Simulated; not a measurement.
# What HF and r²SCAN cost for BSi2H4F2

BSi2H4F2 (SMILES B[Si+](F)[SiH2]F) has 9 atoms, and is taken here with a charge of +1 and with spin multiplicity 1. A run at the r²SCAN-D4/def2-SVP level (98 basis functions) finished in 6.3 s, on 1 thread of an AMD EPYC (Zen 3). Every run below took under ten seconds.

Neighbour distances include: Si–Si 2.38 Å, Si–F 1.60 Å, B–Si 1.96 Å, Si–H 1.46 Å. Single points, run with an electronic-structure code. Each run used 1 thread of an AMD EPYC (Zen 3).

| Method | Basis | Energy (hartree) | HOMO–LUMO gap (eV) | Wall time | Notes |
| --- | --- | --- | --- | --- | --- |
| r²SCAN-D4 | def2-SVP (98 functions) | −805.14122 | 3.49 | 6.3 s | no search from other starts |
| HF | STO-3G (37 functions) | −793.80148 | – | 0.83 s |  |

No cost ratio is given, since the runs differ in settings.

The r²SCAN-D4/def2-SVP run was launched with `dft run input.yaml --threads 1 --pin off --max-ram 2610MiB --events-out events.jsonl --progress --plain --runs-dir runs`.

Times are wall-clock times, each measured once on a host shared with other jobs, which makes it rough. The program was a development build of December 2026, and later builds may differ in speed. Unless noted, its times include a search for a lower state from other starts. Results belong to these settings; their convergence is not shown here.
